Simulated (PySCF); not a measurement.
# NbNH2F4 at 9 levels of theory: results, times and hardware

NbNH2F4 has 8 atoms, and is taken here as neutral and with spin multiplicity 1. A run at the CCSD(T)/def2-SVP level (111 basis functions) finished in 4.5 min in PySCF, on 2 threads of an Arm Neoverse V2. Every run below took under five minutes.

Neighbour distances: Nb–F 1.85 to 1.87 Å, Nb–N 1.94 Å, N–H 1.01 Å. Single points, run with PySCF 2.14.0. Settings: density fitting; core potential. Hardware for each run: 2 threads of an Arm Neoverse V2.

| Method | Basis | Energy (hartree) | Correlation energy (hartree) | HOMO–LUMO gap (eV) | Dipole (D) | Wall time | Notes |
| --- | --- | --- | --- | --- | --- | --- | --- |
| PBE-D4 | def2-TZVPP (239 functions) | −512.42665 | – | 3.67 | 2.29 | 25 s |  |
| SVWN5 | def2-TZVPP (239 functions) | −509.77242 | – | 3.65 | 2.41 | 20 s |  |
| r²SCAN-D4 | def2-TZVPP (239 functions) | −512.68203 | – | 4.09 | 2.34 | 55 s |  |
| B3LYP-D4 | def2-TZVPP (239 functions) | −512.85669 | – | 5.48 | 2.41 | 21 s |  |
| PBE0-D4 | def2-TZVPP (239 functions) | −512.36886 | – | 5.98 | 2.41 | 20 s |  |
| ωB97M-V | def2-TZVPP (239 functions) | −512.61692 | – | 10.62 | 2.35 | 88 s |  |
| B2PLYP | def2-TZVPP (239 functions) | −512.49293 | – | – | – | 24 s | 5 frozen orbitals |
| MP2 | def2-TZVPP (239 functions) | −511.90884 | −1.68329 | – | – | 8.4 s | 5 frozen orbitals |
| CCSD(T) | def2-SVP (111 functions) | −510.90574 | −1.28201 | – | – | 4.5 min | 5 frozen orbitals |

With matching settings and hardware, ωB97M-V/def2-TZVPP took about 3.5 times as long as PBE-D4/def2-TZVPP, B2PLYP/def2-TZVPP about as long and MP2/def2-TZVPP about 0.33 times. A ratio under one can come from fewer iterations or a quieter host. No ratio to PBE-D4/def2-TZVPP is drawn for CCSD(T)/def2-SVP, since the runs differ in settings.

The CCSD(T)/def2-SVP run was launched with `python input.py`.

Times are wall-clock times, each measured once on a host shared with other jobs, which makes it rough. The results hold for the settings shown, and need not be converged.
